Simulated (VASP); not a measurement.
The cost of calculations on CuGa3

The system is a crystal of composition CuGa3. A run at the r²SCAN level (4 atoms, 5×5×5 k mesh) needed 1.7 min in VASP, with 1 MPI rank on an Intel Xeon Platinum 8481C (Sapphire Rapids). Every run below took under five minutes.

Cell: 4 atoms, space group Pm-3m, edges of 4.035 Å, angles of 90°, 16.43 Å³ per atom. Single points, computed with VASP 6.6.1. Settings: no spin polarisation.

Method  Basis                   k mesh  Gap (eV)  Pressure (GPa)  Wall time  Hardware                                                 Notes
LDA     PAW (Cu, Ga_d), 600 eV  6×6×6   none      −6.2            27 s       1 MPI rank, Intel Xeon
PBEsol  PAW (Cu, Ga_d), 600 eV  6×6×6   none      −3.6            27 s       1 MPI rank, Intel Xeon
r²SCAN  PAW (Cu, Ga_d), 660 eV  5×5×5   none      −2.9            1.7 min    1 MPI rank, Intel Xeon Platinum 8481C (Sapphire Rapids)  also fields on a grid

No ratio to LDA is drawn for r²SCAN, since the runs differ in hardware and settings. The time of r²SCAN includes a first step with PBE, which took 20 s.

Each step of the r²SCAN run was launched with:
    mpirun -np 1 vasp_std > vasp.out

Each time is the wall time of a single run on a shared host, where other jobs can slow it. Results belong to these settings; their convergence is not shown here.
